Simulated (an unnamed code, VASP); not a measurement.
# What r²SCAN cost for TlGaI6

The system is a crystal of composition TlGaI6. A relaxation of cell and atoms at the r²SCAN+rVV10 level (8 atoms, 4×4×4 k mesh) finished in 3.1 min in the unnamed code, on 4 threads of an Intel Xeon at 2.5 GHz (Skylake/Cascade Lake).

Starting cell: 8 atoms, space group R-3m, edges of 6.669 Å, angles of 96.6°, 36.29 Å³ per atom. Relaxation of cell and atoms, computed with the unnamed code. Further output: fields on a grid. Settings: plane waves to 500 eV with PAW; a 4×4×4 k mesh; no spin polarisation. r²SCAN+rVV10 took 3.1 min on 4 threads of an Intel Xeon at 2.5 GHz (Skylake/Cascade Lake). Result: relaxed volume 37.58 Å³/atom, no gap.

The cell is the same as at the start above. Single point with forces and stress, computed with VASP 6.6.1. Settings: plane waves to 520 eV with PAW (Ga_d, I, Tl_d); a 4×4×4 k mesh; no spin polarisation; PBEsol. Result: no gap, pressure 0.0 GPa, largest force 0.008 eV/Å.

The r²SCAN+rVV10 run was launched with `dft run input.yaml --threads 4 --pin off --max-ram 4608MiB --backend cpu --events-out ev --progress --plain --runs-dir out`.

Each time is the wall time of a single run on a shared host, where other jobs can slow it. The times of the unnamed code are those of a development build of December 2026. Results belong to these settings; their convergence is not shown here.
